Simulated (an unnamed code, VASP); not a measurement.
# PaS2 at 2 levels of theory: results, times and hardware

The system is a crystal of composition PaS2. A relaxation at fixed volume at the r²SCAN+U level (3 atoms, 6×6×4 k mesh) finished in 74 s in the unnamed code, on 4 threads of an Arm Neoverse N1, building on an earlier run.

Starting cell: 3 atoms, space group C2/m, edges of 4.161, 4.161 and 6.728 Å, angles of 91.1°, 91.1° and 60°, 33.62 Å³ per atom. Relaxation at fixed volume, run with the unnamed code. Further output: populations. Settings: plane waves to 500 eV with PAW; a 6×6×4 k mesh; spin-polarised; started from an earlier run. r²SCAN+U (U = 2 eV on Pa) took 74 s on 4 threads of an Arm Neoverse N1. Result: gap 2.28 eV, net moment 1.00 μB.

Another cell: 3 atoms, space group C2/m, edges of 4.059, 4.059 and 6.662 Å, angles of 91.2°, 91.2° and 59.9°, 31.66 Å³ per atom. Single point with forces, stress and populations, run with VASP 6.6.1. Settings: plane waves to 500 eV with PAW (Pa, S); a 10×10×6 k mesh; spin-polarised; PBE. Result: no gap, pressure −0.1 GPa, largest force 0.011 eV/Å, net moment 1.00 μB.

The r²SCAN+U run was launched with `dft run input.yaml --threads 4 --pin off --max-ram 6144MiB --backend cpu --events-out ev --progress --plain --runs-dir out`.

Each time is the wall time of a single run on a host shared with other jobs, which makes it rough. The times of the unnamed code are those of a development build of December 2026. With spin, its times can include a search for a lower state. Gaps are read on the k mesh, which can miss the band edges. Results belong to these settings; their convergence is not shown here.
